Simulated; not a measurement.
# C4H9BO2 at 2 levels of theory: results, times and hardware

C4H9BO2 (SMILES BC1(OC)COC1) has 16 atoms, and is taken here as neutral and with spin multiplicity 1. A run at the r²SCAN-D4/def2-SVP level (143 basis functions) took 3.3 s, on 2 threads of an Arm Neoverse V2. Every run below took under ten seconds.

Neighbour distances include: C–O 1.40 to 1.43 Å, C–C 1.55 to 1.56 Å, B–C 1.57 Å, C–H 1.09 to 1.10 Å. Single points, run with an electronic-structure code. Hardware for each run: 2 threads of an Arm Neoverse V2.

| Method | Basis | Energy (hartree) | HOMO–LUMO gap (eV) | Wall time | Notes |
| --- | --- | --- | --- | --- | --- |
| r²SCAN-D4 | def2-SVP (143 functions) | −332.59856 | 3.61 | 3.3 s | no search from other starts |
| HF | STO-3G (44 functions) | −326.88015 | – | 0.28 s |  |

No cost ratio is given, since the runs differ in settings.

The r²SCAN-D4/def2-SVP run was launched with `dft run input.yaml --threads 2 --pin off --max-ram 5220MiB --events-out events.jsonl --progress --plain --runs-dir runs`.

Each time is the wall time of a single run on a shared host, where other jobs can slow it. The program was a development build of December 2026, and later builds may differ in speed. Unless noted, its times include a search for a lower state from other starts. Results belong to these settings; their convergence is not shown here.
